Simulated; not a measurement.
# Timings for ZnGaPS: PBE, G₀W₀@PBE and more

The system is a crystal of composition ZnGaPS. A run at the G₀W₀@PBE level (4 atoms, 4×4×4 k mesh) took 5.5 min, on 2 threads of an Arm Neoverse N1. Every run below took under ten minutes.

Cell: 4 atoms, space group R3m, edges of 6.656 Å, angles of 33.5°, 19.97 Å³ per atom. Single points, computed with an electronic-structure code. Settings: no spin polarisation.

| Method | Basis | k mesh | Gap (eV) | Pressure (GPa) | Largest force (eV/Å) | Wall time | Hardware | Notes |
| --- | --- | --- | --- | --- | --- | --- | --- | --- |
| PBE | PAW, 420 eV | 8×8×8 | 1.84 | 2.4 | 0.053 | 19 s | 2 threads, Arm Neoverse N1 | also forces, stress and bands on a path |
| r²SCAN | PAW, 500 eV | 8×8×8 | 2.28 | 0.0 | 0.001 | 32 s | 2 threads, Arm Neoverse N1 | also forces, stress and bands on a path |
| HSE06 | PAW, 420 eV | 4×4×4 | 2.79 | 1.3 | 0.099 | 39 s | 4 threads, Arm Neoverse N1 | also forces and stress |
| HSE06 | PAW, 420 eV | 6×6×6 | 2.78 | 1.1 | 0.093 | 9.6 min | 2 threads, Arm Neoverse N1 | also forces, stress and bands on a path |
| PBE0 | PAW, 420 eV | 6×6×6 | 3.45 | 0.9 | 0.095 | 9.2 min | 2 threads, Arm Neoverse N1 | also forces, stress and bands on a path |
| G₀W₀@PBE | PAW, 420 eV | 4×4×4 | 2.74 | – | – | 5.5 min | 2 threads, Arm Neoverse N1 | 238 empty bands; screening to 120 eV; contour deformation |

No ratio to PBE is drawn for the higher levels, since the runs differ in hardware or settings. The 2.74 eV of G₀W₀@PBE is a quasiparticle gap; its starting point has 1.83 eV.

Starting cell: 4 atoms, space group R3m, edges of 6.722 Å, angles of 33.5°, 20.59 Å³ per atom. Relaxations of cell and atoms, run with an electronic-structure code. Settings: an 8×8×8 k mesh; no spin polarisation. Each run used 2 threads of an Arm Neoverse N1.

| Method | Basis | Relaxed volume (Å³/atom) | Gap (eV) | Wall time | Notes |
| --- | --- | --- | --- | --- | --- |
| PBEsol | PAW, 420 eV | 19.73 | 1.76 | 49 s |  |
| r²SCAN | PAW, 500 eV | 19.97 | 2.28 | 2.5 min | also fields on a grid |

No cost ratio is given, since the runs differ in settings.

The G₀W₀@PBE run was launched with `dft run input.yaml --threads 2 --pin off --max-ram 2211MiB --backend cpu --events-out ev --progress --plain --runs-dir out`.

Each time is the wall time of a single run on a host shared with other jobs, which makes it rough. The times of the program are those of a development build of December 2026. Gaps are read on the k mesh, which can miss the band edges. The results hold for the settings shown, and need not be converged.
